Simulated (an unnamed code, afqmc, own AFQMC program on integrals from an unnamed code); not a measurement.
# CH4GeN at 13 levels of theory: results, times and hardware

CH4GeN has 7 atoms, and is taken here as neutral and with spin multiplicity 2. A run at the CCSD(T)/def2-QZVPP level (323 basis functions) needed 17 s in the unnamed code, on one NVIDIA H100 GPU and 1 thread of an AMD EPYC 7R13 (Zen 3).

Neighbour distances: C–N 1.16 Å, Ge–H 1.53 Å, C–H 1.09 Å. No bond of normal length joins GeH3 and CHN, which come within 1.91 Å. The geometry need not be a minimum. Single points, computed with the unnamed code.

| Method | Basis | Energy (hartree) | Correlation energy (hartree) | Wall time | Hardware | Notes |
| --- | --- | --- | --- | --- | --- | --- |
| BLYP | cc-pVDZ (75 functions) | −2172.14386 | – | 2.0 s | 1 thread, AMD EPYC 7R13 (Zen 3) | unrestricted |
| PBE | cc-pVDZ (75 functions) | −2171.68440 | – | 1.9 s | 1 thread, AMD EPYC 7R13 (Zen 3) | unrestricted |
| r²SCAN | cc-pVDZ (75 functions) | −2172.05500 | – | 4.1 s | 1 thread, AMD EPYC 7R13 (Zen 3) | unrestricted |
| HF | cc-pVDZ (75 functions) | −2169.88148 | – | 2.5 s | 1 thread, AMD EPYC 7R13 (Zen 3) | unrestricted |
| B3LYP | cc-pVDZ (75 functions) | −2172.17226 | – | 2.8 s | 1 thread, AMD EPYC 7R13 (Zen 3) | unrestricted |
| HSE06 | cc-pVDZ (75 functions) | −2171.73850 | – | 3.1 s | 1 thread, AMD EPYC 7R13 (Zen 3) | unrestricted |
| PBE0 | cc-pVDZ (75 functions) | −2171.74312 | – | 2.8 s | 1 thread, AMD EPYC 7R13 (Zen 3) | unrestricted |
| B2PLYP | cc-pVDZ (75 functions) | −2171.60623 | – | 3.2 s | 1 thread, AMD EPYC 7R13 (Zen 3) | 16 frozen orbitals; unrestricted |
| RPA@PBE | cc-pVDZ (75 functions) | −2170.49140 | −0.64914 | 2.8 s | 1 thread, AMD EPYC 7R13 (Zen 3) | 16 frozen orbitals; unrestricted |
| SC-NEVPT2(3,3) | cc-pVDZ (75 functions) | −2170.26406 | – | 4.3 s | 1 thread, AMD EPYC 7R13 (Zen 3) | frozen core; restricted open-shell |
| CCSD(T) | cc-pVDZ (75 functions) | −2170.31404 | −0.43256 | 5.5 s | 1 thread, AMD EPYC 7R13 (Zen 3) | 16 frozen orbitals; unrestricted |
| CCSD(T) | def2-QZVPP (323 functions) | −2170.53447 | −0.54407 | 17 s | 1 × NVIDIA H100 + 1 thread, AMD EPYC 7R13 (Zen 3) | 16 frozen orbitals; unrestricted |
| CCSDT(Q) | cc-pVDZ (75 functions) | −2170.31668 | −0.43519 | 23 s | 1 × NVIDIA H100 + 1 thread, AMD EPYC 7R13 (Zen 3) | 16 frozen orbitals; unrestricted |

No ratio to PBE/cc-pVDZ is drawn for the higher levels, because of different hardware or settings or searches for a lower state. CCSDT(Q)/cc-pVDZ lies 2.64 millihartree below CCSD(T)/cc-pVDZ.

The geometry is the same as above. Single point, run with afqmc (an in-house AFQMC program). Settings: cc-pVDZ (75 functions); unrestricted; 17 correlated electrons; integrals made beforehand; AFQMC/CISD (phaseless, with the CISD trial state; statistical error 0.32 millihartree). Result: energy −2170.31611 hartree.

The CCSD(T)/def2-QZVPP run was launched with `dft run in.yaml --threads 1 --pin off --events-out ev --progress --plain --max-ram 24576MiB --backend cuda --devices 0, --max-vram 18GiB`.

Each time is the wall time of a single run on a host shared with other jobs, which makes it rough. Other jobs may have used the GPU too. The times of the unnamed code are those of a development build of December 2026. Unless noted, its times include a search for a lower state from other starts. The results hold for the settings shown, and need not be converged.
